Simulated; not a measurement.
# The cost of calculations on MgSi47C48

The system is a supercell of composition MgSi47C48 with a charge of +2 per cell. A run at the HSE06 level (96 atoms, 1×1×1 shifted k mesh) needed 58 s, on one NVIDIA H100 GPU and 4 threads of an AMD EPYC 7R13 (Zen 3), building on an earlier run.

Cell: 96 atoms, edges of 10.718, 10.718 and 10.129 Å, angles of 90°, 90° and 120°, 10.50 Å³ per atom. Single points with forces, run with an electronic-structure code. Settings: a 1×1×1 shifted k mesh; spin-polarised; total moment held. Each run used one NVIDIA H100 GPU and 4 threads of an AMD EPYC 7R13 (Zen 3).
- PBE (plane waves to 420 eV with PAW (an earlier set); started from an earlier run): 3.8 s; gap 0.19 eV, largest force 0.010 eV/Å, net moment 2.00 μB
- r²SCAN (plane waves to 500 eV with PAW (an earlier set)): 5.6 s; gap 0.18 eV, largest force 0.124 eV/Å, net moment 2.00 μB
- HSE06 (plane waves to 420 eV with PAW (an earlier set); started from an earlier run; also populations, field gradients and analysis of states): 58 s; largest force 0.310 eV/Å

No ratio to PBE is drawn for r²SCAN or HSE06, since the runs differ in settings. At one k point in this cell, the results of HSE06 may be off.

Times are wall-clock times, each measured once on a shared host, where other jobs can slow it. Other jobs may have used the GPU too. The program was a development build of December 2026, and later builds may differ in speed. With spin, its times can include a search for a lower state. Gaps lie between the cell's highest filled and lowest empty level on the k mesh. The results hold for the settings shown, and need not be converged.
